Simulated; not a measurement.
# C2H3FS at 8 levels of theory: results, times and hardware

C2H3FS has 7 atoms, and is taken here with a charge of +1 and with spin multiplicity 2. A run at the CCSD(T)/def2-TZVPP level (177 basis functions) needed 7.9 min, on 2 threads of an Arm Neoverse V2. Every run below took under ten minutes.

Neighbour distances include: C–S 1.74 Å, C–F 1.34 Å, C–C 1.32 Å, S–H 1.34 Å. Single points, run with an electronic-structure code. Settings: unrestricted. Each one ran with 2 threads of an Arm Neoverse V2.

| Method | Basis | Energy (hartree) | Correlation energy (hartree) | Wall time | Notes |
| --- | --- | --- | --- | --- | --- |
| PBE-D4 | def2-TZVPP (177 functions) | −575.42675 | – | 2.5 s |  |
| r²SCAN-D4 | def2-TZVPP (177 functions) | −575.67245 | – | 6.0 s |  |
| B3LYP-D4 | def2-TZVPP (177 functions) | −575.81076 | – | 3.6 s |  |
| PBE0-D4 | def2-TZVPP (177 functions) | −575.45756 | – | 3.6 s |  |
| ωB97M-V | def2-TZVPP (177 functions) | −575.69875 | – | 12 s |  |
| B2PLYP | def2-TZVPP (177 functions) | −575.53168 | – | 6.0 s | 8 frozen orbitals |
| MP2 | def2-QZVPP (331 functions) | −574.98846 | −0.75835 | 18 s | 8 frozen orbitals |
| CCSD(T) | def2-TZVPP (177 functions) | −574.98229 | −0.77111 | 7.9 min | 8 frozen orbitals |

No ratio to PBE-D4/def2-TZVPP is drawn for the higher levels, because of different settings or searches for a lower state.

The CCSD(T)/def2-TZVPP run was launched with `dft run in.yaml --threads 2 --pin off --events-out ev --progress --plain --max-ram 4352MiB`.

Times are wall-clock times, each measured once on a host shared with other jobs, which makes it rough. The times of the program are those of a development build of December 2026. Unless noted, its times include a search for a lower state from other starts. Results belong to these settings; their convergence is not shown here.
